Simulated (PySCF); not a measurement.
# C6H9FO at 2 levels of theory: results, times and hardware

C6H9FO (SMILES O=C1CCC(CF)C1) has 17 atoms, and is taken here as neutral and with spin multiplicity 1. A TDDFT calculation at the PBE0/def2-SVPD level (238 basis functions) needed 85 s in PySCF, on 1 thread of an Arm Neoverse N1. Every run below took under five minutes.

Neighbour distances: C–F 1.37 Å, C–O 1.20 Å, C–C 1.51 to 1.54 Å, C–H 1.09 to 1.10 Å. TDDFT calculation with polarisability, computed with PySCF 2.14.0 (with in-house routines). Settings: def2-SVPD (238 functions); density fitting. PBE0 (6 singlets and 2 triplets) took 85 s on 1 thread of an Arm Neoverse N1. Result: lowest singlet excitation 4.26 eV, HOMO–LUMO gap 6.49 eV.

Another geometry was used too. Neighbour distances: C–F 1.37 Å, C–O 1.20 Å, C–C 1.52 to 1.54 Å, C–H 1.10 to 1.11 Å. TDDFT calculation with polarisability, computed with PySCF 2.14.0 (with in-house routines). Settings: def2-SVPD (238 functions); density fitting; continuum solvent, dimethylsulfoxide. B3LYP (6 singlets) took 93 s on 1 thread of an Intel Xeon at 2.5 GHz. Result: lowest singlet excitation 4.37 eV, HOMO–LUMO gap 6.12 eV.

Each time is the wall time of a single run on a shared host, where other jobs can slow it. The results hold for the settings shown, and need not be converged.
